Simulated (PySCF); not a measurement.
# C3H5O2 at 2 levels of theory: results, times and hardware

C3H5O2 (SMILES C=C([O-])OC) has 10 atoms, and is taken here with a charge of −1 and with spin multiplicity 1. An NMR calculation at the PBE0/pcSseg-1 level (110 basis functions) took 22 s in PySCF, on 1 thread of an AMD EPYC. Every run below took under a minute.

Neighbour distances: C–O 1.24 to 1.47 Å, C–C 1.35 Å, C–H 1.08 to 1.10 Å. NMR calculation with field gradients and fields on a grid, run with PySCF 2.14.0 (with in-house routines). Settings: pcSseg-1 (110 functions); density fitting. PBE0 took 22 s on 1 thread of an AMD EPYC. Result: mean C shielding 103.3 ppm, mean H shielding 29.23 ppm, HOMO–LUMO gap 5.48 eV.

Another geometry was used too. Neighbour distances: C–O 1.25 to 1.43 Å, C–C 1.38 Å, C–H 1.09 to 1.11 Å. Single point, computed with PySCF 2.14.0 (with in-house routines). Settings: ma-def2-TZVP (205 functions); density fitting. ωB97X-D3(BJ) took 9.9 s on 1 thread of an Arm Neoverse V2. Result: energy −267.97122 hartree, HOMO–LUMO gap 6.44 eV.

Times are wall-clock times, each measured once on a shared host, where other jobs can slow it. The results hold for the settings shown, and need not be converged.
